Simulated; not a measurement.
Ge2H4O2: results and run times by method

Ge2H4O2 has 8 atoms, and is taken here as neutral and with spin multiplicity 1. A run at the CCSD(T)/def2-TZVP level (182 basis functions) finished in 17 s, on 4 threads of an Intel Xeon 6975P-C (Granite Rapids), building on an earlier run. Every run below took under a minute.

Neighbour distances: Ge–Ge 2.62 Å, Ge–O 1.83 Å, Ge–H 1.55 Å. Single points, run with an electronic-structure code. Settings: no search from other starts. Each run used 4 threads of an Intel Xeon 6975P-C (Granite Rapids).

Method     Basis                      Energy (hartree)  Correlation energy (hartree)  HOMO–LUMO gap (eV)  Wall time  Notes
LDA        def2-TZVP (182 functions)  −4299.57416       –                             4.69                0.55 s     started from an earlier run
BLYP-D4    def2-TZVP (182 functions)  −4307.08163       –                             4.90                0.80 s     started from an earlier run
r²SCAN-D4  def2-TZVP (182 functions)  −4306.89542       –                             5.55                1.4 s      started from an earlier run
HF         6-31G (80 functions)       −4302.07368       –                             14.10               0.35 s
B3LYP-D4   def2-TZVP (182 functions)  −4307.08443       –                             6.77                1.2 s      started from an earlier run
PBE0-D4    def2-TZVP (182 functions)  −4306.30004       –                             7.25                1.3 s      started from an earlier run
ωB97M-V    def2-TZVP (182 functions)  −4306.70349       –                             11.34               3.4 s      started from an earlier run
B2PLYP     def2-TZVP (182 functions)  −4306.14994       –                             –                   2.2 s      20 frozen orbitals; started from an earlier run
RPA@PBE    def2-TZVP (182 functions)  −4304.31118       −1.48983                      –                   1.8 s      20 frozen orbitals; started from an earlier run
CCSD(T)    def2-TZVP (182 functions)  −4303.92875       −1.01478                      –                   17 s       20 frozen orbitals; started from an earlier run

No ratio to LDA/def2-TZVP is drawn for the higher levels, because of a start from an earlier run.

Another geometry was used too. Neighbour distances: Ge–Ge 2.58 Å, Ge–O 1.80 Å, Ge–H 1.50 Å. Single points, run with an electronic-structure code. Settings: def2-TZVP (182 functions). Each one ran with 1 thread of an Intel Xeon at 2.7 GHz.

Method          Energy (hartree)  Correlation energy (hartree)  Wall time  Notes
PBE-D3(BJ)-ATM  −4306.19136       –                             4.8 s
MP2             −4303.88457       −0.96667                      15 s       20 frozen orbitals

At the same numerical settings on the same kind of machine, MP2 took about 3.2 times as long as PBE-D3(BJ)-ATM.

The CCSD(T)/def2-TZVP run was launched with:
    dft run in.yaml --threads 4 --pin off --events-out ev --progress --plain --max-ram 3916MiB

Each time is the wall time of a single run on a host shared with other jobs, which makes it rough. The times of the program are those of a development build of December 2026. Unless noted, its times include a search for a lower state from other starts. Results belong to these settings; their convergence is not shown here.
